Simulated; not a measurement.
# The cost of calculations on C2H3BOS

C2H3BOS (SMILES B1OC=CS1) has 8 atoms, and is taken here as neutral and with spin multiplicity 1. A run at the MP2/def2-TZVPP level (208 basis functions) needed 9.9 s, on 2 threads of an Intel Xeon at 2.5 GHz (Skylake/Cascade Lake). Every run below took under a minute.

Neighbour distances include: C–S 1.75 Å, B–S 1.80 Å, C–O 1.35 Å, B–O 1.37 Å. Single points, run with an electronic-structure code. Each run used 2 threads of an Intel Xeon at 2.5 GHz (Skylake/Cascade Lake).

| Method | Basis | Energy (hartree) | Correlation energy (hartree) | HOMO–LUMO gap (eV) | Dipole (D) | Wall time | Notes |
| --- | --- | --- | --- | --- | --- | --- | --- |
| PBE0 | def2-TZVPD (224 functions) | −576.07120 | – | 6.68 | 1.43 | 15 s | also forces |
| MP2 | def2-TZVPP (208 functions) | −575.50745 | −0.81478 | – | – | 9.9 s | 9 frozen orbitals |
| CCSD(T) | def2-SVP (89 functions) | −575.06291 | −0.71279 | – | – | 9.6 s | 9 frozen orbitals |

No ratio to PBE0/def2-TZVPD is drawn for MP2/def2-TZVPP or CCSD(T)/def2-SVP, since the runs differ in settings.

Another geometry was used too. Neighbour distances include: C–S 1.74 Å, B–S 1.80 Å, C–O 1.35 Å, B–O 1.35 Å. Single point, run with an electronic-structure code. Settings: def2-SVP (89 functions); no search from other starts. r²SCAN-D4 took 2.4 s on 2 threads of an Intel Xeon at 2.5 GHz (Skylake/Cascade Lake). Result: energy −575.95243 hartree.

The MP2/def2-TZVPP run was launched with `dft run input.yaml --threads 2 --pin off --max-ram 4350MiB --events-out events.jsonl --progress --plain --runs-dir runs`.

Each time is the wall time of a single run on a host shared with other jobs, which makes it rough. The times of the program are those of a development build of December 2026. Unless noted, its times include a search for a lower state from other starts. Results belong to these settings; their convergence is not shown here.
